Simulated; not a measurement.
# Lu2FeAl3 at 2 levels of theory: results, times and hardware

The system is a periodic cell of composition Lu2FeAl3. A run at the r²SCAN level (24 atoms, 3×3×3 k mesh) finished in 16 s, on 8 threads of an AMD EPYC 9R45 (Zen 5). Every run below took under a minute.

Cell: 24 atoms, space group R-3m, edges of 7.507 Å, angles of 91.4°, 17.61 Å³ per atom. Single point with forces, stress and populations, computed with an electronic-structure code. Settings: plane waves to 420 eV with PAW; a 3×3×3 k mesh; spin-polarised. PBEsol took 33 s on 8 threads of an Arm Neoverse V1. Result: no gap, pressure −0.1 GPa, net moment 6.23 μB.

Another cell: 24 atoms, space group R-3m, edges of 7.598 Å, angles of 91.2°, 18.27 Å³ per atom. Single point with forces, stress and populations, computed with an electronic-structure code. Settings: plane waves to 500 eV with PAW; a 3×3×3 k mesh; spin-polarised. r²SCAN took 16 s on 8 threads of an AMD EPYC 9R45 (Zen 5). Result: no gap, pressure 0.0 GPa, largest force 0.046 eV/Å, net moment 10.26 μB.

The r²SCAN run was launched with `dft run input.yaml --threads 8 --pin off --max-ram 14336MiB --backend cpu --events-out ev --progress --plain --runs-dir out`.

Times are wall-clock times, each measured once on a shared host, where other jobs can slow it. The program was a development build of December 2026, and later builds may differ in speed. Some runs may not have reached the lowest state. Results belong to these settings; their convergence is not shown here.
